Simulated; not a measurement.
# Timings for AlB63N64: PBE, HSE06 and more

The system is a supercell of composition AlB63N64. A run at the HSE06 level (128 atoms, 1×1×1 shifted k mesh) took 19 s, on one NVIDIA H100 GPU and 4 threads of an AMD EPYC 7R13 (Zen 3), building on an earlier run. Every run below took under a minute.

Cell: 128 atoms, edges of 9.953, 9.953 and 12.991 Å, angles of 90°, 90° and 120°, 8.71 Å³ per atom. Single points with forces, run with an electronic-structure code. Settings: no spin polarisation. Each one ran with one NVIDIA H100 GPU and 4 threads of an AMD EPYC 7R13 (Zen 3).

| Method | Basis | k mesh | Gap (eV) | Largest force (eV/Å) | Wall time | Notes |
| --- | --- | --- | --- | --- | --- | --- |
| PBE | PAW (an earlier set), 420 eV | 2×2×2 shifted | 3.75 | 0.051 | 10 s | started from an earlier run; also populations and analysis of states |
| r²SCAN | PAW (an earlier set), 500 eV | 1×1×1 shifted | 4.32 | 0.231 | 2.9 s |  |
| HSE06 | PAW (an earlier set), 420 eV | 1×1×1 shifted | 5.09 | 0.277 | 19 s | started from an earlier run; also populations and analysis of states |

No ratio to PBE is drawn for r²SCAN or HSE06, since the runs differ in settings.

Each time is the wall time of a single run on a host shared with other jobs, which makes it rough. Other jobs may have used the GPU too. The program was a development build of December 2026, and later builds may differ in speed. Gaps lie between the cell's highest filled and lowest empty level on the k mesh. The 1×1×1 mesh is coarse, and a denser one would cost more. The results hold for the settings shown, and need not be converged.
